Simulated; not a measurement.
# AlSiH2OCl: results and run times by method

AlSiH2OCl has 6 atoms, and is taken here as neutral and with spin multiplicity 1. A run at the CCSD(T)/def2-TZVPP level (185 basis functions) needed 37 s, on 2 threads of an Arm Neoverse V2. Every run below took under a minute.

Neighbour distances: Si–Cl 2.06 Å, Si–O 1.62 Å, Al–O 1.71 Å, Si–H 1.48 Å. Single points, computed with an electronic-structure code. Settings: def2-TZVPP (185 functions). Hardware for each run: 2 threads of an Arm Neoverse V2.

| Method | Energy (hartree) | Correlation energy (hartree) | HOMO–LUMO gap (eV) | Wall time | Notes |
| --- | --- | --- | --- | --- | --- |
| PBE-D4 | −1068.20657 | – | – | 1.9 s |  |
| r²SCAN-D4 | −1068.63652 | – | – | 4.9 s |  |
| B3LYP-D4 | −1068.83109 | – | – | 2.8 s |  |
| PBE0-D4 | −1068.29332 | – | 5.69 | 3.0 s |  |
| ωB97M-V | −1068.68727 | – | – | 9.5 s |  |
| CCSD(T) | −1067.26320 | −0.65752 | – | 37 s | 16 frozen orbitals |

On like hardware and at like settings, r²SCAN-D4 took about 2.6 times as long as PBE-D4, ωB97M-V about 5.0 times and CCSD(T) about 19 times.

The CCSD(T) run was launched with `dft run in.yaml --threads 2 --pin off --events-out ev --progress --plain --max-ram 4352MiB`.

Times are wall-clock times, each measured once on a shared host, where other jobs can slow it. The program was a development build of December 2026, and later builds may differ in speed. Unless noted, its times include a search for a lower state from other starts. The results hold for the settings shown, and need not be converged.
